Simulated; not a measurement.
# How long does HSE06 take for MnSi128C127?

The system is a supercell of composition MnSi128C127. A run at the HSE06 level (256 atoms, 1×1×1 shifted k mesh) needed 12 min, on one NVIDIA GB300 GPU and 8 threads of an Arm Neoverse V2.

Cell: 256 atoms, edges of 12.312, 10.663 and 20.152 Å, angles of 90°, 10.33 Å³ per atom. Single point with forces, populations and analysis of states, computed with an electronic-structure code. Settings: plane waves to 420 eV with PAW; a 1×1×1 shifted k mesh; spin-polarised; symmetry off. HSE06 took 12 min on one NVIDIA GB300 GPU and 8 threads of an Arm Neoverse V2. Result: largest force 0.351 eV/Å.

At one k point in this cell, the results of HSE06 may be off.

Starting cell: 256 atoms, edges of 12.312, 10.663 and 20.152 Å, angles of 90°, 10.33 Å³ per atom. Its atoms' positions may differ from those above. Relaxation of the atoms, computed with an electronic-structure code. Further output: populations. Settings: plane waves to 420 eV with PAW; a 1×1×1 shifted k mesh; spin-polarised; symmetry off. PBEsol took 92 s on one NVIDIA GB300 GPU and 8 threads of an Arm Neoverse V2. Result: gap 0.45 eV, net moment 1.00 μB.

The HSE06 run was launched with `dft run in.yaml --threads 8 --pin off --max-ram 118750MiB --runs-dir r --events-out ev --progress --plain --backend cuda --devices 0,`.

Each time is the wall time of a single run on a host shared with other jobs, which makes it rough. Other jobs may have used the GPU too. The program was a development build of December 2026, and later builds may differ in speed. With spin, its times can include a search for a lower state. Gaps lie between the cell's highest filled and lowest empty level on the k mesh. Results belong to these settings; their convergence is not shown here.
